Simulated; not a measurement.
# The cost of calculations on C2H5AlFLi

C2H5AlFLi has 10 atoms, and is taken here as neutral and with spin multiplicity 1. A run at the r²SCAN-D4/def2-SVP level (94 basis functions) finished in 1.8 s, on 2 threads of an Arm Neoverse V2.

Neighbour distances include: Al–F 1.68 Å, Al–C 2.03 Å, Li–Al 2.47 Å, C–C 1.33 Å. No bond of normal length joins C2H3AlFLi, H and H, which come within 0.83 Å. Single points, run with an electronic-structure code. Each one ran with 2 threads of an Arm Neoverse V2.

| Method | Basis | Energy (hartree) | Wall time | Notes |
| --- | --- | --- | --- | --- |
| r²SCAN-D4 | def2-SVP (94 functions) | −428.65526 | 1.8 s | no search from other starts |
| HF | STO-3G (34 functions) | −422.04318 | 0.12 s |  |

No ratio is drawn from the two times, since the runs differ in settings.

The r²SCAN-D4/def2-SVP run was launched with `dft run input.yaml --threads 2 --pin off --max-ram 4350MiB --events-out events.jsonl --progress --plain --runs-dir runs`.

Times are wall-clock times, each measured once on a shared host, where other jobs can slow it. The program was a development build of December 2026, and later builds may differ in speed. Unless noted, its times include a search for a lower state from other starts. Results belong to these settings; their convergence is not shown here.
